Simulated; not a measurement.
# What r²SCAN and CCSD(T) cost for C4H9BS

C4H9BS (SMILES BC1CCC1S) has 15 atoms, and is taken here as neutral and with spin multiplicity 1. A run at the CCSD(T)/def2-SVP level (133 basis functions) finished in 29 s, on 2 threads of an AMD EPYC 7R43 (Zen 3). Every run below took under a minute.

Neighbour distances include: C–S 1.81 Å, C–C 1.54 to 1.56 Å, B–C 1.55 Å, S–H 1.35 Å. Single points, run with an electronic-structure code. Each run used 2 threads of an AMD EPYC 7R43 (Zen 3).
- MP2 (def2-TZVPP, 323 functions; 10 frozen orbitals): 14 s; energy −579.90449 hartree, correlation energy −0.95668 hartree
- CCSD(T) (def2-SVP, 133 functions; 10 frozen orbitals): 29 s; energy −579.48906 hartree, correlation energy −0.87488 hartree

No ratio is drawn from the two times, since the runs differ in settings.

Another geometry was used too. Neighbour distances include: C–S 1.83 Å, C–C 1.53 to 1.55 Å, B–C 1.57 Å, S–H 1.33 Å. Single point, run with an electronic-structure code. Settings: def2-SVP (133 functions); no search from other starts. r²SCAN-D4 took 3.3 s on 2 threads of an AMD EPYC 7R43 (Zen 3). Result: energy −580.41856 hartree, HOMO–LUMO gap 3.64 eV.

The CCSD(T)/def2-SVP run was launched with `dft run input.yaml --threads 2 --pin off --max-ram 5220MiB --events-out events.jsonl --progress --plain --runs-dir runs`.

Each time is the wall time of a single run on a shared host, where other jobs can slow it. The program was a development build of December 2026, and later builds may differ in speed. Unless noted, its times include a search for a lower state from other starts. Results belong to these settings; their convergence is not shown here.
